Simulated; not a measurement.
# What PBE and HSE06 cost for Ca4As2O

The system is a crystal of composition Ca4As2O. A run at the HSE06 level (7 atoms, 4×4×4 k mesh) finished in 2.3 min, on 4 threads of an Arm Neoverse V1. Every run below took under five minutes.

Cell: 7 atoms, space group I4/mmm, edges of 8.337 Å, angles of 148.4°, 148.4° and 45.2°, 22.60 Å³ per atom. Single points with forces, stress and bands on a path, run with an electronic-structure code. Settings: no spin polarisation. Each one ran with 4 threads of an Arm Neoverse V1.

| Method | Basis | k mesh | Gap (eV) | Pressure (GPa) | Largest force (eV/Å) | Wall time | Notes |
| --- | --- | --- | --- | --- | --- | --- | --- |
| PBE | PAW, 420 eV | 8×8×8 | 1.19 | 1.0 | 0.045 | 11 s |  |
| r²SCAN | PAW, 500 eV | 8×8×8 | 1.58 | 0.0 | 0.000 | 20 s | also fields on a grid |
| HSE06 | PAW, 420 eV | 4×4×4 | 1.95 | 0.3 | 0.015 | 2.3 min |  |
| PBE0 | PAW, 420 eV | 4×4×4 | 2.60 | 0.3 | 0.014 | 2.7 min | also fields on a grid |

No ratio to PBE is drawn for r²SCAN, HSE06 or PBE0, since the runs differ in settings.

Starting cell: 7 atoms, space group I4/mmm, edges of 8.384 Å, angles of 148.5°, 148.5° and 45.2°, 22.97 Å³ per atom. Relaxation of cell and atoms, computed with an electronic-structure code. Settings: plane waves to 500 eV with PAW; an 8×8×8 k mesh; no spin polarisation. r²SCAN took 62 s on 4 threads of an Arm Neoverse V1. Result: relaxed volume 22.60 Å³/atom, gap 1.58 eV.

The HSE06 run was launched with `dft run input.yaml --threads 4 --pin off --max-ram 5529MiB --backend cpu --events-out ev --progress --plain --runs-dir out`.

Times are wall-clock times, each measured once on a shared host, where other jobs can slow it. The times of the program are those of a development build of December 2026. Gaps are read on the k mesh, which can miss the band edges. The results hold for the settings shown, and need not be converged.
